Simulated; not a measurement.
# The cost of calculations on C2H3AlBNa

C2H3AlBNa has 8 atoms, and is taken here as neutral and with spin multiplicity 1. A run at the r²SCAN-D4/def2-SVP level (90 basis functions) finished in 3.3 s, on 1 thread of an Arm Neoverse V1. Every run below took under ten seconds.

Neighbour distances include: Na–Al 3.28 Å, Al–B 2.04 Å, Na–C 2.15 to 2.82 Å, C–C 1.24 Å. Single points, run with an electronic-structure code. Hardware for each run: 1 thread of an Arm Neoverse V1.

| Method | Basis | Energy (hartree) | Wall time | Notes |
| --- | --- | --- | --- | --- |
| r²SCAN-D4 | def2-SVP (90 functions) | −507.13372 | 3.3 s | no search from other starts |
| HF | STO-3G (36 functions) | −499.65080 | 0.24 s |  |

No cost ratio is given, since the runs differ in settings.

The r²SCAN-D4/def2-SVP run was launched with `dft run input.yaml --threads 1 --pin off --max-ram 2610MiB --events-out events.jsonl --progress --plain --runs-dir runs`.

Times are wall-clock times, each measured once on a shared host, where other jobs can slow it. The program was a development build of December 2026, and later builds may differ in speed. Unless noted, its times include a search for a lower state from other starts. Results belong to these settings; their convergence is not shown here.
